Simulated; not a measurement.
# The cost of calculations on CH6InNS

CH6InNS has 10 atoms, and is taken here as neutral and with spin multiplicity 1. A run at the CCSD(T)/def2-TZVPP level (238 basis functions) finished in 2.8 min, on 4 threads of an Arm Neoverse V1. Every run below took under five minutes.

Neighbour distances include: In–S 2.76 Å, In–C 2.18 Å, C–S 1.91 Å, C–N 1.41 Å. Single points, computed with an electronic-structure code. Settings: core potential. Each one ran with 4 threads of an Arm Neoverse V1.

| Method | Basis | Energy (hartree) | Correlation energy (hartree) | HOMO–LUMO gap (eV) | Dipole (D) | Wall time | Notes |
| --- | --- | --- | --- | --- | --- | --- | --- |
| LDA | def2-TZVPP (238 functions) | −682.27438 | – | 3.78 | – | 1.4 s |  |
| BLYP-D4 | def2-TZVPP (238 functions) | −684.72459 | – | 3.78 | – | 2.6 s |  |
| B97M-V | def2-TZVPP (238 functions) | −684.69514 | – | 4.14 | – | 11 s |  |
| r²SCAN-D4 | def2-TZVPP (238 functions) | −684.79040 | – | 4.33 | 2.41 | 5.5 s | also forces |
| HSE06-D4 | def2-TZVPP (238 functions) | −684.53989 | – | 4.85 | – | 3.4 s |  |
| LC-ωPBE | def2-TZVPP (238 functions) | −684.66019 | – | 9.90 | – | 2.8 s |  |
| PBE0-D4 | def2-TZVPP (238 functions) | −684.55466 | – | 5.59 | – | 3.3 s |  |
| PBE-QIDH | def2-TZVPP (238 functions) | −684.24289 | – | – | – | 6.5 s | 11 frozen orbitals |
| MP2 | def2-QZVPP (446 functions) | −683.66336 | −1.10114 | – | – | 20 s | 11 frozen orbitals |
| RPA@PBE | def2-TZVPP (238 functions) | −683.86767 | −1.38285 | – | – | 6.0 s | 11 frozen orbitals |
| CCSD(T) | def2-TZVPP (238 functions) | −683.48426 | −0.93936 | – | – | 2.8 min | 11 frozen orbitals |

On like hardware and at like settings, PBE-QIDH/def2-TZVPP took about 4.7 times as long as LDA/def2-TZVPP, RPA@PBE/def2-TZVPP about 4.3 times and CCSD(T)/def2-TZVPP about 120 times. No ratio to LDA/def2-TZVPP is drawn for r²SCAN-D4/def2-TZVPP or MP2/def2-QZVPP, since the runs differ in settings.

The CCSD(T)/def2-TZVPP run was launched with `dft run in.yaml --threads 4 --pin off --events-out ev --progress --plain --max-ram 10444MiB`.

Each time is the wall time of a single run on a shared host, where other jobs can slow it. The program was a development build of December 2026, and later builds may differ in speed. Unless noted, its times include a search for a lower state from other starts. Results belong to these settings; their convergence is not shown here.
